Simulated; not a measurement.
# The cost of calculations on HfNH2Br2Cl

HfNH2Br2Cl (SMILES [NH2][Hf]([Cl])([Br])[Br]) has 7 atoms, and is taken here as neutral and with spin multiplicity 3, which need not be its ground state. A run at the ωB97X-V/def2-SVP level (138 basis functions) took 43 s, on 4 threads of an Arm Neoverse V2. Every run below took under a minute.

Neighbour distances: Hf–Br 2.50 Å, Hf–Cl 2.33 Å, Hf–N 1.99 Å, N–H 1.01 Å. Single point, run with an electronic-structure code. Settings: x2c-TZVPPall (294 functions); unrestricted. LDA took 29 s on 4 threads of an Arm Neoverse V2. Result: energy −20791.40084 hartree.

Another geometry was used too. Neighbour distances include: Hf–Br 2.30 Å, Hf–Cl 2.14 Å, Hf–N 1.83 Å, Hf–H 2.48 to 2.49 Å. The geometry need not be a minimum. Single point, run with an electronic-structure code. Settings: def2-SVP (138 functions); unrestricted; core potential. ωB97X-V took 43 s on 4 threads of an Arm Neoverse V2. Result: energy −5711.05825 hartree.

The ωB97X-V/def2-SVP run was launched with `dft run in.yaml --threads 4 --pin off --events-out ev --progress --plain --max-ram 10444MiB`.

Times are wall-clock times, each measured once on a shared host, where other jobs can slow it. The times of the program are those of a development build of December 2026. Unless noted, its times include a search for a lower state from other starts. Results belong to these settings; their convergence is not shown here.
